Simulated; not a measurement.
# Li64BeO32: results and run times by method

The system is a supercell of composition Li64BeO32 with a charge of +2 per cell. A run at the HSE06 level (97 atoms, 1×1×1 shifted k mesh) finished in 3.9 min, on 8 threads of an Arm Neoverse V1.

Cell: 97 atoms, edges of 9.160 Å, angles of 90°, 7.92 Å³ per atom. Single points with forces, populations and analysis of states, run with an electronic-structure code. Settings: a 1×1×1 shifted k mesh; no spin polarisation; symmetry off. Each one ran with 8 threads of an Arm Neoverse V1.
- r²SCAN (plane waves to 500 eV with PAW; also fields on a grid): 48 s; gap 5.59 eV, largest force 0.280 eV/Å
- HSE06 (plane waves to 420 eV with PAW): 3.9 min; gap 6.52 eV, largest force 0.349 eV/Å

No cost ratio is given, since the runs differ in settings.

The HSE06 run was launched with `dft run in.yaml --threads 8 --pin off --max-ram 15200MiB --runs-dir r --events-out ev --progress --plain`.

Times are wall-clock times, each measured once on a host shared with other jobs, which makes it rough. The program was a development build of December 2026, and later builds may differ in speed. Gaps lie between the cell's highest filled and lowest empty level on the k mesh. Results belong to these settings; their convergence is not shown here.
